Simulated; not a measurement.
# Timings for InP2: PBE, CCSD(T) and more

InP2 has 3 atoms, and is taken here with a charge of −1 and with spin multiplicity 5, which need not be its ground state. A run at the CCSD(T)/def2-TZVPPD level (152 basis functions) finished in 10 s, on 4 threads of an AMD EPYC 9R45 (Zen 5), building on an earlier run. Every run below took under a minute.

Neighbour distances: In–P 2.63 Å, P–P 2.13 Å. Single points, computed with an electronic-structure code. Settings: unrestricted; no search from other starts; core potential; started from an earlier run. Each run used 4 threads of an AMD EPYC 9R45 (Zen 5).

| Method | Basis | Energy (hartree) | Correlation energy (hartree) | Wall time | Notes |
| --- | --- | --- | --- | --- | --- |
| BLYP-D4 | def2-TZVPD (142 functions) | −872.80586 | – | 0.90 s |  |
| PBE-D4 | def2-TZVPD (142 functions) | −872.53881 | – | 0.85 s |  |
| r²SCAN-D4 | def2-TZVPD (142 functions) | −872.86316 | – | 1.9 s |  |
| HF | def2-TZVPD (142 functions) | −870.69591 | – | 0.80 s |  |
| HSE06-D4 | def2-TZVPD (142 functions) | −872.57393 | – | 1.3 s |  |
| PBE0-D4 | def2-TZVPD (142 functions) | −872.58828 | – | 1.2 s |  |
| PBE-QIDH | def2-TZVPD (142 functions) | −872.19771 | – | 1.8 s | 14 frozen orbitals |
| MP2 | def2-TZVPD (142 functions) | −871.22011 | −0.52419 | 1.1 s | 14 frozen orbitals |
| RPA@PBE | def2-TZVPD (142 functions) | −871.47597 | −0.82618 | 1.5 s | 14 frozen orbitals |
| CCSD(T) | def2-TZVPPD (152 functions) | −871.26940 | −0.57339 | 10 s | 14 frozen orbitals |

No ratio to PBE-D4/def2-TZVPD is drawn for the higher levels, because of different settings or a start from an earlier run. The highest filled level lies above zero in at least one run, where the extra charge is then held only by the finite basis.

The CCSD(T)/def2-TZVPPD run was launched with `dft run in.yaml --threads 4 --pin off --events-out ev --progress --plain --max-ram 3916MiB`.

Each time is the wall time of a single run on a host shared with other jobs, which makes it rough. The times of the program are those of a development build of December 2026. Results belong to these settings; their convergence is not shown here.
